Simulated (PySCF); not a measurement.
# What HF and M06-L cost for PbH2OI3

PbH2OI3 has 7 atoms, and is taken here with a charge of +1 and with spin multiplicity 1. A run at the M06-L level (128 basis functions) finished in 12 s in PySCF, on 2 threads of an Arm Neoverse V2, building on an earlier run. Every run below took under a minute.

Neighbour distances: Pb–I 2.72 Å, Pb–O 2.40 Å, O–H 0.97 Å. Single points with forces, computed with PySCF 2.14.0. Settings: Pb def2-SVP with ECP60, I def2-SVP with ECP28, O def2-SVP, H def2-SVP (128 functions); density fitting; started from an earlier run. Each one ran with 2 threads of an Arm Neoverse V2.

| Method | Energy (hartree) | HOMO–LUMO gap (eV) | Wall time |
| --- | --- | --- | --- |
| M06-L | −1162.81444 | 1.62 | 12 s |
| HF | −1157.62061 | 8.47 | 6.8 s |

No cost ratio is given, because of a start from an earlier run.

The M06-L run was launched with `OMP_NUM_THREADS=2 python run.py`.

Each time is the wall time of a single run on a host shared with other jobs, which makes it rough. Results belong to these settings; their convergence is not shown here.
